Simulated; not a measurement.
# GeH3Se3F: results and run times by method

GeH3Se3F (SMILES [F][Ge]([SeH])([SeH])[SeH]) has 8 atoms, and is taken here as neutral and with spin multiplicity 1. A run at the CCSD(T)/def2-SVP level (157 basis functions) took 66 s, on 4 threads of an Arm Neoverse V2.

Neighbour distances: Ge–Se 2.34 Å, Ge–F 1.74 Å, Se–H 1.47 Å. Single points, run with an electronic-structure code. Each one ran with 4 threads of an Arm Neoverse V2.

| Method | Basis | Energy (hartree) | Correlation energy (hartree) | HOMO–LUMO gap (eV) | Dipole (D) | Wall time | Notes |
| --- | --- | --- | --- | --- | --- | --- | --- |
| LDA | def2-TZVPP (265 functions) | −9369.43273 | – | 3.36 | – | 2.5 s |  |
| revPBE-D4 | def2-TZVPP (265 functions) | −9382.72258 | – | 3.53 | – | 4.4 s |  |
| B97M-V | def2-TZVPP (265 functions) | −9381.75145 | – | 4.15 | – | 21 s |  |
| r²SCAN-D4 | def2-TZVPP (265 functions) | −9383.41591 | – | 3.93 | 1.88 | 11 s | also forces |
| HSE06-D4 | def2-TZVPP (265 functions) | −9382.30018 | – | 4.70 | – | 11 s |  |
| PBE0-D4 | def2-TZVPP (265 functions) | −9382.29448 | – | 5.46 | – | 10 s |  |
| r²SCANh-D4 | def2-TZVPP (265 functions) | −9383.39248 | – | 4.65 | – | 14 s |  |
| B2PLYP | def2-TZVPP (265 functions) | −9381.93441 | – | – | – | 15 s | 37 frozen orbitals |
| MP2 | def2-TZVPP (265 functions) | −9377.58226 | −1.31871 | – | – | 11 s | 37 frozen orbitals |
| RPA@PBE | def2-TZVPP (265 functions) | −9378.14446 | −1.98114 | – | – | 12 s | 37 frozen orbitals |
| CCSD(T) | def2-SVP (157 functions) | −9376.12930 | −1.15811 | – | – | 66 s | 37 frozen orbitals |

With matching settings and hardware, B2PLYP/def2-TZVPP took about 6.0 times as long as LDA/def2-TZVPP, MP2/def2-TZVPP about 4.4 times and RPA@PBE/def2-TZVPP about 4.6 times. No ratio to LDA/def2-TZVPP is drawn for r²SCAN-D4/def2-TZVPP or CCSD(T)/def2-SVP, since the runs differ in settings.

The CCSD(T)/def2-SVP run was launched with `dft run in.yaml --threads 4 --pin off --events-out ev --progress --plain --max-ram 11315MiB`.

Times are wall-clock times, each measured once on a shared host, where other jobs can slow it. The times of the program are those of a development build of December 2026. Unless noted, its times include a search for a lower state from other starts. The results hold for the settings shown, and need not be converged.
